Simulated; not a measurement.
# How long does HSE06 take for La16O23Cl?

The system is a supercell of composition La16O23Cl with a charge of +1 per cell. A run at the HSE06 level (40 atoms, 1×1×1 shifted k mesh) needed 52 s, on 8 threads of an Intel Xeon 6975P-C (Granite Rapids), building on an earlier run. Every run below took under a minute.

Cell: 40 atoms, edges of 7.881, 7.881 and 12.376 Å, angles of 90°, 90° and 120°, 16.64 Å³ per atom. Single points with forces, run with an electronic-structure code. Settings: a 1×1×1 shifted k mesh; no spin polarisation. Hardware for each run: 8 threads of an Intel Xeon 6975P-C (Granite Rapids).

| Method | Basis | Gap (eV) | Largest force (eV/Å) | Wall time | Notes |
| --- | --- | --- | --- | --- | --- |
| PBE | PAW (an earlier set), 550 eV | 3.94 | 0.022 | 4.5 s |  |
| r²SCAN | PAW (an earlier set), 500 eV | 4.32 | 0.052 | 5.6 s |  |
| HSE06 | PAW (an earlier set), 420 eV | 5.41 | 0.215 | 52 s | started from an earlier run; also populations and analysis of states |

No ratio to PBE is drawn for r²SCAN or HSE06, since the runs differ in settings.

The HSE06 run was launched with `dft run input.yaml --threads 8 --pin off --max-ram 18841MiB --backend cpu --events-out ev --progress --plain --runs-dir out`.

Times are wall-clock times, each measured once on a host shared with other jobs, which makes it rough. The times of the program are those of a development build of December 2026. Gaps lie between the cell's highest filled and lowest empty level on the k mesh. The 1×1×1 mesh is coarse, and a denser one would cost more. The results hold for the settings shown, and need not be converged.
